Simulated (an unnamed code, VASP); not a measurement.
# Ti2P: PBE and r²SCAN

The system is a crystal of composition Ti2P. A relaxation of cell and atoms at the r²SCAN level (3 atoms, 12×12×12 k mesh) took 53 s in the unnamed code, on 1 thread of an Arm Neoverse V1.

Starting cell: 3 atoms, space group Fm-3m, edges of 4.178 Å, angles of 60°, 17.19 Å³ per atom. Relaxation of cell and atoms, computed with the unnamed code. Settings: plane waves to 500 eV with PAW; a 12×12×12 k mesh; no spin polarisation. r²SCAN took 53 s on 1 thread of an Arm Neoverse V1. Result: relaxed volume 16.25 Å³/atom, no gap.

Starting cell: 6 atoms, space group P4_2/nmc, edges of 3.989, 3.989 and 5.742 Å, angles of 90°, 15.23 Å³ per atom. Relaxation of cell and atoms, run with VASP 6.6.1. Settings: plane waves to 500 eV with PAW (P, Ti_sv); a 4×4×4 k mesh; no spin polarisation; PBE. Result: relaxed volume 16.33 Å³/atom, no gap.

The r²SCAN run was launched with `dft run input.yaml --threads 1 --pin off --max-ram 2560MiB --backend cpu --events-out ev --progress --plain --runs-dir out`.

Times are wall-clock times, each measured once on a host shared with other jobs, which makes it rough. The unnamed code was a development build of December 2026, and later builds may differ in speed. Results belong to these settings; their convergence is not shown here.
